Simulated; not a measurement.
# Timings for CHFSSn: r²SCAN, CCSD(T) and more

CHFSSn has 5 atoms, and is taken here as neutral and with spin multiplicity 1. A run at the CCSD(T)/def2-TZVP level (155 basis functions) took 1.8 min, on 1 thread of an Arm Neoverse V1. Every run below took under five minutes.

Neighbour distances include: Sn–S 2.45 Å, Sn–C 2.25 Å, C–S 1.82 Å, C–F 1.37 Å. Single points, computed with an electronic-structure code. Settings: core potential. Each run used 1 thread of an Arm Neoverse V1.
- PBE0 (def2-TZVPD, 188 functions; also forces): 13 s; energy −750.84461 hartree, HOMO–LUMO gap 3.56 eV, dipole 3.22 D
- CCSD(T) (def2-TZVP, 155 functions; 11 frozen orbitals): 1.8 min; energy −749.75699 hartree, correlation energy −0.93206 hartree

No cost ratio is given, since the runs differ in settings.

Another geometry was used too. Neighbour distances include: Sn–S 2.37 Å, Sn–C 2.24 Å, C–S 1.84 Å, C–F 1.37 Å. Single point, computed with an electronic-structure code. Settings: def2-SVP (77 functions); no search from other starts; core potential. r²SCAN-D4 took 2.6 s on 1 thread of an Arm Neoverse V1. Result: energy −750.79001 hartree.

The CCSD(T)/def2-TZVP run was launched with `dft run input.yaml --threads 1 --pin off --max-ram 2610MiB --events-out events.jsonl --progress --plain --runs-dir runs`.

Times are wall-clock times, each measured once on a shared host, where other jobs can slow it. The times of the program are those of a development build of December 2026. Unless noted, its times include a search for a lower state from other starts. Results belong to these settings; their convergence is not shown here.
